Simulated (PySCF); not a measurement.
# The cost of calculations on CH2OPr

CH2OPr has 5 atoms, and is taken here with a charge of +3 and with spin multiplicity 1. A run at the ωB97X level (71 basis functions) took 2.8 s in PySCF, on 2 threads of an Arm Neoverse V1, building on an earlier run. Every run below took under ten seconds.

Neighbour distances: Pr–O 2.17 Å, Pr–C 3.44 Å, C–O 1.26 Å, C–H 1.11 Å. Single points with forces, run with PySCF 2.14.0. Settings: Pr lcecp-1-SVP with ECP48, O def2-SVP, C def2-SVP, H def2-SVP (71 functions); density fitting; 2 f electrons in the core, outside the multiplicity; started from an earlier run. Each one ran with 2 threads of an Arm Neoverse V1.

| Method | Energy (hartree) | HOMO–LUMO gap (eV) | Wall time |
| --- | --- | --- | --- |
| r²SCAN | −145.98855 | 3.92 | 3.3 s |
| ωB97X | −146.01418 | 10.37 | 2.8 s |

No cost ratio is given, because of a start from an earlier run.

The ωB97X run was launched with `OMP_NUM_THREADS=2 python run.py`.

Each time is the wall time of a single run on a host shared with other jobs, which makes it rough. Results belong to these settings; their convergence is not shown here.
